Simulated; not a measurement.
# C5H9BFN at 3 levels of theory: results, times and hardware

C5H9BFN (SMILES C=C(C)CC#[N+][BH2-]F) has 17 atoms, and is taken here as neutral and with spin multiplicity 1. A run at the CCSD(T)/def2-SVP level (157 basis functions) took 20 s, on 4 threads of an AMD EPYC 9R45 (Zen 5).

Neighbour distances include: B–F 1.39 Å, C–N 1.15 Å, C–C 1.34 to 1.52 Å, B–N 1.61 Å. Single points, run with an electronic-structure code. Hardware for each run: 4 threads of an AMD EPYC 9R45 (Zen 5).
- MP2 (def2-TZVPP, 374 functions; 8 frozen orbitals): 4.8 s; energy −374.68711 hartree, correlation energy −1.37674 hartree
- CCSD(T) (def2-SVP, 157 functions; 8 frozen orbitals): 20 s; energy −374.10080 hartree, correlation energy −1.21978 hartree

No ratio is drawn from the two times, since the runs differ in settings.

Another geometry was used too. Neighbour distances include: B–F 1.40 Å, C–N 1.15 Å, C–C 1.32 to 1.52 Å, B–N 1.54 Å. Single point, run with an electronic-structure code. Settings: def2-SVP (157 functions); no search from other starts. r²SCAN-D4 took 0.82 s on 4 threads of an AMD EPYC 9R45 (Zen 5). Result: energy −374.89985 hartree.

The CCSD(T)/def2-SVP run was launched with `dft run input.yaml --threads 4 --pin off --max-ram 7830MiB --events-out events.jsonl --progress --plain --runs-dir runs`.

Each time is the wall time of a single run on a shared host, where other jobs can slow it. The program was a development build of December 2026, and later builds may differ in speed. Unless noted, its times include a search for a lower state from other starts. Results belong to these settings; their convergence is not shown here.
